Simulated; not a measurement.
# CH4GeS at 2 levels of theory: results, times and hardware

CH4GeS (SMILES [CH3][Ge]#[SH]) has 7 atoms, and is taken here as neutral and with spin multiplicity 3, which need not be its ground state. A run at the PBE0/def2-TZVPD level (173 basis functions) finished in 7.8 s, on 1 thread of an Intel Xeon Platinum 8488C (Sapphire Rapids). Every run below took under ten seconds.

Neighbour distances: Ge–S 2.24 Å, Ge–C 2.00 Å, S–H 1.35 Å, C–H 1.10 to 1.11 Å. Single point, computed with an electronic-structure code. Settings: def2-TZVPD (173 functions); unrestricted. PBE0 took 7.8 s on 1 thread of an Intel Xeon Platinum 8488C (Sapphire Rapids). Result: energy −2515.22254 hartree.

Another geometry was used too. Neighbour distances: Ge–S 2.24 Å, Ge–C 2.03 Å, S–H 1.33 Å, C–H 1.09 Å. Single point, computed with an electronic-structure code. Settings: def2-SVP (84 functions); unrestricted; no search from other starts. r²SCAN-D4 took 2.6 s on 1 thread of an Intel Xeon Platinum 8488C (Sapphire Rapids). Result: energy −2515.17449 hartree.

The PBE0/def2-TZVPD run was launched with `dft run input.yaml --threads 1 --pin off --max-ram 2610MiB --events-out events.jsonl --progress --plain --runs-dir runs`.

Times are wall-clock times, each measured once on a host shared with other jobs, which makes it rough. The program was a development build of December 2026, and later builds may differ in speed. Unless noted, its times include a search for a lower state from other starts. The results hold for the settings shown, and need not be converged.
